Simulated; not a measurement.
# How long does CCSD(T) take for C3H8GeO?

C3H8GeO (SMILES OC1C[CH]1[GeH3]) has 13 atoms, and is taken here as neutral and with spin multiplicity 1. A run at the CCSD(T)/def2-SVP level (128 basis functions) finished in 63 s, on 2 threads of an AMD EPYC (Zen 3). Every run below took under five minutes.

Neighbour distances include: Ge–C 1.96 Å, C–O 1.40 Å, C–C 1.49 to 1.52 Å, Ge–H 1.54 to 1.55 Å. Single points, computed with an electronic-structure code. Each run used 2 threads of an AMD EPYC (Zen 3).
- MP2 (def2-TZVPP, 284 functions; 13 frozen orbitals): 28 s; energy −2269.52407 hartree, correlation energy −1.01027 hartree
- CCSD(T) (def2-SVP, 128 functions; 13 frozen orbitals): 63 s; energy −2268.93998 hartree, correlation energy −0.90842 hartree

No ratio is drawn from the two times, since the runs differ in settings.

Another geometry was used too. Neighbour distances include: Ge–C 1.95 Å, C–O 1.40 Å, C–C 1.49 to 1.51 Å, Ge–H 1.49 to 1.50 Å. Single point, computed with an electronic-structure code. Settings: def2-SVP (128 functions); no search from other starts. r²SCAN-D4 took 7.2 s on 2 threads of an AMD EPYC (Zen 3). Result: energy −2270.78510 hartree, HOMO–LUMO gap 7.32 eV.

The CCSD(T)/def2-SVP run was launched with `dft run input.yaml --threads 2 --pin off --max-ram 5220MiB --events-out events.jsonl --progress --plain --runs-dir runs`.

Times are wall-clock times, each measured once on a host shared with other jobs, which makes it rough. The times of the program are those of a development build of December 2026. Unless noted, its times include a search for a lower state from other starts. Results belong to these settings; their convergence is not shown here.
